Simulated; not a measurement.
# How long does HSE06 take for BC44H36?

The system is a wire of composition BC44H36. A run at the HSE06 level (81 atoms, 1×1×1 k mesh) took 8.5 min, on 7 threads of an Arm Neoverse V2. Every run below took under ten minutes.

Starting cell: 81 atoms, edges of 17.200, 17.200 and 7.539 Å, angles of 90°. Relaxation of the atoms, computed with an electronic-structure code. Further output: populations. Settings: plane waves to 420 eV with PAW; a 1×1×2 k mesh; spin-polarised. PBEsol took 4.2 min on 7 threads of an Arm Neoverse V2. Result: no gap.

Cell: 81 atoms, edges of 17.200, 17.200 and 7.539 Å, angles of 90°. Its atoms' positions may differ from those above. Single point with forces, populations and analysis of states, run with an electronic-structure code. Settings: plane waves to 420 eV with PAW; a 1×1×1 k mesh; spin-polarised. HSE06 took 8.5 min on 7 threads of an Arm Neoverse V2. Result: largest force 1.713 eV/Å.

At one k point in this cell, the results of HSE06 may be off. The forces show that the atoms are well away from equilibrium.

Times are wall-clock times, each measured once on a shared host, where other jobs can slow it. The program was a development build of December 2026, and later builds may differ in speed. With spin, its times can include a search for a lower state. The 1×1×1 mesh is coarse, and a denser one would cost more. Some runs may not have reached the lowest state. Results belong to these settings; their convergence is not shown here.
